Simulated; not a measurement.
The cost of calculations on CH2FLiOTe

CH2FLiOTe has 7 atoms, and is taken here as neutral and with spin multiplicity 1. A run at the CCSD(T)/def2-SVP level (87 basis functions) needed 26 s, on 1 thread of an Intel Xeon at 2.5 GHz (Skylake/Cascade Lake). Every run below took under a minute.

Neighbour distances include: Te–F 2.42 Å, C–Te 2.10 Å, C–O 1.22 Å, Li–F 1.62 Å. Single points, computed with an electronic-structure code. Settings: core potential. Each one ran with 1 thread of an Intel Xeon at 2.5 GHz (Skylake/Cascade Lake).

Method   Basis                       Energy (hartree)  Correlation energy (hartree)  Wall time  Notes
MP2      def2-TZVPP (190 functions)  −489.10214        −1.16631                      16 s       7 frozen orbitals
CCSD(T)  def2-SVP (87 functions)     −488.34046        −0.68504                      26 s       7 frozen orbitals

No cost ratio is given, since the runs differ in settings.

The CCSD(T)/def2-SVP run was launched with:
    dft run input.yaml --threads 1 --pin off --max-ram 2610MiB --events-out events.jsonl --progress --plain --runs-dir runs

Times are wall-clock times, each measured once on a host shared with other jobs, which makes it rough. The times of the program are those of a development build of December 2026. Unless noted, its times include a search for a lower state from other starts. Results belong to these settings; their convergence is not shown here.
